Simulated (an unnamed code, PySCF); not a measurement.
# Timings for CH7FOSi2: PBE, CCSD(T) and more

CH7FOSi2 (SMILES C[SiH](F)[SiH2]O) has 12 atoms, and is taken here as neutral and with spin multiplicity 1. A run at the CCSD(T)/def2-TZVPP level (275 basis functions) took 2.1 min in the unnamed code, on 4 threads of an Intel Xeon Platinum 8488C (Sapphire Rapids).

Neighbour distances include: Si–Si 2.35 Å, Si–F 1.62 Å, Si–O 1.66 Å, Si–C 1.86 Å. Single points, run with the unnamed code. Hardware for each run: 4 threads of an Intel Xeon Platinum 8488C (Sapphire Rapids).

| Method | Basis | Energy (hartree) | Correlation energy (hartree) | HOMO–LUMO gap (eV) | Dipole (D) | Wall time | Notes |
| --- | --- | --- | --- | --- | --- | --- | --- |
| PBE-D4 | def2-TZVPP (275 functions) | −796.06735 | – | 4.82 | 0.74 | 1.9 s | also forces |
| r²SCAN-D4 | def2-TZVPP (275 functions) | −796.44603 | – | 5.44 | 0.74 | 3.2 s | also forces |
| B3LYP-D4 | def2-TZVPP (275 functions) | −796.66422 | – | 6.54 | 0.71 | 4.8 s | also forces |
| PBE0-D4 | def2-TZVPP (275 functions) | −796.13476 | – | 6.93 | – | 3.1 s |  |
| ωB97X-V | def2-TZVPP (275 functions) | −796.43876 | – | 11.26 | – | 6.0 s |  |
| B2PLYP | def2-TZVPP (275 functions) | −796.21839 | – | – | – | 4.2 s | 13 frozen orbitals |
| MP2 | def2-QZVPP (521 functions) | −795.36645 | −0.98733 | – | – | 20 s | 13 frozen orbitals |
| CCSD(T) | def2-TZVPP (275 functions) | −795.34156 | −0.99140 | – | – | 2.1 min | 13 frozen orbitals |

With matching settings and hardware, r²SCAN-D4/def2-TZVPP took about 1.6 times as long as PBE-D4/def2-TZVPP, and B3LYP-D4/def2-TZVPP about 2.5 times. No ratio to PBE-D4/def2-TZVPP is drawn for the other higher levels, since the runs differ in settings.

Neighbour distances include: Si–Si 2.35 Å, Si–F 1.62 Å, Si–O 1.66 Å, Si–C 1.86 Å. Single points with forces, run with PySCF 2.14.0. Hardware for each run: 1 thread of an Intel Xeon at 2.7 GHz.

| Method | Basis | Energy (hartree) | HOMO–LUMO gap (eV) | Dipole (D) |
| --- | --- | --- | --- | --- |
| BP86 | def2-TZVP (209 functions) | −796.64722 | 4.91 | 0.72 |
| HF | def2-SVP (113 functions) | −793.86076 | 13.67 | 0.77 |
| PBE0 | def2-SVP (113 functions) | −795.64421 | 7.23 | 0.71 |

The CCSD(T)/def2-TZVPP run was launched with `dft run in.yaml --threads 4 --pin off --events-out ev --progress --plain --max-ram 10444MiB`.

Each time is the wall time of a single run on a host shared with other jobs, which makes it rough. The times of the unnamed code are those of a development build of December 2026. Unless noted, its times include a search for a lower state from other starts. The results hold for the settings shown, and need not be converged.
